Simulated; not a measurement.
ZrP: results and run times by method

The system is a crystal of composition ZrP. A run at the r²SCAN level (4 atoms, 8×8×10 k mesh) needed 11 s, on 2 threads of an Arm Neoverse V2. Every run below took under a minute.

Cell: 4 atoms, space group Pm-3m, edges of 4.610, 4.610 and 3.257 Å, angles of 90°, 17.31 Å³ per atom. Single points with forces, stress and populations, run with an electronic-structure code. Settings: an 8×8×10 k mesh; no spin polarisation. Each run used 2 threads of an Arm Neoverse V2.

Method  Basis        Gap (eV)  Pressure (GPa)  Wall time  Notes
LDA     PAW, 420 eV  none      −7.3            4.0 s
PBEsol  PAW, 420 eV  none      −4.7            4.1 s
r²SCAN  PAW, 500 eV  none      0.3             11 s       also fields on a grid

No ratio to LDA is drawn for r²SCAN, since the runs differ in settings.

The r²SCAN run was launched with:
    dft run input.yaml --threads 2 --pin off --max-ram 2662MiB --backend cpu --events-out ev --progress --plain --runs-dir out

Times are wall-clock times, each measured once on a host shared with other jobs, which makes it rough. The times of the program are those of a development build of December 2026. The results hold for the settings shown, and need not be converged.
